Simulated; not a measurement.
# How long does CCSD(T) take for SiH3S2?

SiH3S2 has 6 atoms, and is taken here with a charge of −1 and with spin multiplicity 1. A run at the CCSD(T)/def2-TZVPPD level (201 basis functions) needed 2.1 min, on 2 threads of an AMD EPYC 7571. Every run below took under five minutes.

Neighbour distances: S–S 2.02 Å, Si–S 2.32 Å, S–H 1.36 Å, Si–H 1.53 to 1.55 Å. Single points, run with an electronic-structure code. Settings: def2-TZVPPD (201 functions). Each one ran with 2 threads of an AMD EPYC 7571.
- PBE-D4: 8.0 s; energy −1087.25733 hartree
- r²SCAN-D4: 16 s; energy −1087.65771 hartree
- B3LYP-D4: 12 s; energy −1087.81102 hartree
- PBE0-D4: 12 s; energy −1087.34393 hartree, HOMO–LUMO gap 4.40 eV
- ωB97M-V: 33 s; energy −1087.66800 hartree
- CCSD(T) (15 frozen orbitals): 2.1 min; energy −1086.34215 hartree, correlation energy −0.57314 hartree

At the same numerical settings on the same kind of machine, r²SCAN-D4 took about 1.9 times as long as PBE-D4, ωB97M-V about 4.1 times and CCSD(T) about 16 times.

The CCSD(T) run was launched with `dft run in.yaml --threads 2 --pin off --events-out ev --progress --plain --max-ram 4352MiB`.

Times are wall-clock times, each measured once on a shared host, where other jobs can slow it. The times of the program are those of a development build of December 2026. Unless noted, its times include a search for a lower state from other starts. Results belong to these settings; their convergence is not shown here.
